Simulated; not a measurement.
# How long does r²SCAN take for LaW17S36?

The system is a supercell of composition LaW17S36 with a charge of −1 per cell. A run at the r²SCAN level (54 atoms, 3×3×2 k mesh) took 3.2 min, on 4 threads of an Intel Xeon Platinum 8259CL (Cascade Lake).

Starting cell: 54 atoms, edges of 9.540, 9.540 and 12.500 Å, angles of 90°, 90° and 120°, 18.24 Å³ per atom. Relaxation of the atoms, computed with an electronic-structure code. Further output: populations and field gradients. Settings: plane waves to 420 eV with PAW; a 3×3×2 k mesh; no spin polarisation. PBE took 4.4 min on 4 threads of an Intel Xeon Platinum 8259CL (Cascade Lake). Result: no gap.

Cell: 54 atoms, edges of 9.540, 9.540 and 12.500 Å, angles of 90°, 90° and 120°, 18.24 Å³ per atom. Its atoms' positions may differ from those above. Single point with forces, stress, populations and field gradients, run with an electronic-structure code. Settings: plane waves to 500 eV with PAW; a 3×3×2 k mesh; no spin polarisation. r²SCAN took 3.2 min on 4 threads of an Intel Xeon Platinum 8259CL (Cascade Lake). Result: no gap, largest force 0.297 eV/Å.

The r²SCAN run was launched with `dft run input.yaml --threads 4 --pin off --max-ram 8192MiB --backend cpu --events-out ev --progress --plain --runs-dir out`.

Each time is the wall time of a single run on a shared host, where other jobs can slow it. The times of the program are those of a development build of December 2026. Results belong to these settings; their convergence is not shown here.
